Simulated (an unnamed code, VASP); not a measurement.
# NbSeS at 3 levels of theory: results, times and hardware

The system is a slab of composition NbSeS. A run at the HSE06-D3(BJ) level (3 atoms, 9×9×1 k mesh) needed 61 min in VASP, with 4 MPI ranks on an AMD EPYC 7R13 (Zen 3).

Cell: 3 atoms, edges of 3.391, 3.391 and 32.000 Å, angles of 90°, 90° and 120°. Single points with forces and stress, computed with VASP 6.6.1. Settings: no spin polarisation.

| Method | Basis | k mesh | Gap (eV) | Largest force (eV/Å) | Wall time | Hardware | Notes |
| --- | --- | --- | --- | --- | --- | --- | --- |
| PBE | PAW (Nb_sv, S, Se), 400 eV | 15×15×1 | none | 0.111 | 3.2 min | 1 MPI rank, Intel Xeon |  |
| r²SCAN | PAW (Nb_sv, S, Se), 440 eV | 15×15×1 | none | 0.200 | 12 min | 1 MPI rank, Intel Xeon | also fields on a grid |
| HSE06-D3(BJ) | PAW (Nb_sv, S, Se), 400 eV | 9×9×1 | none | 0.509 | 61 min | 4 MPI ranks, AMD EPYC 7R13 (Zen 3) | also fields on a grid |

No ratio to PBE is drawn for r²SCAN or HSE06-D3(BJ), since the runs differ in hardware or settings. The times of r²SCAN and HSE06-D3(BJ) include a first step with PBE, which took 3.3 min and 91 s.

The starting cell is the same as above. Relaxations of the atoms and part of the cell, run with the unnamed code. Further output: fields on a grid. Settings: a 15×15×1 k mesh; no spin polarisation. Each one ran with 1 thread of an Intel Xeon at 2.7 GHz.

| Method | Basis | Gap (eV) |
| --- | --- | --- |
| PBE | PAW, 420 eV | none |
| r²SCAN | PAW, 500 eV | none |

Each step of the HSE06-D3(BJ) run was launched with `mpirun -np 4 vasp_std > vasp.out`.

Times are wall-clock times, each measured once on a shared host, where other jobs can slow it. The unnamed code was a development build of December 2026. Results belong to these settings; their convergence is not shown here.
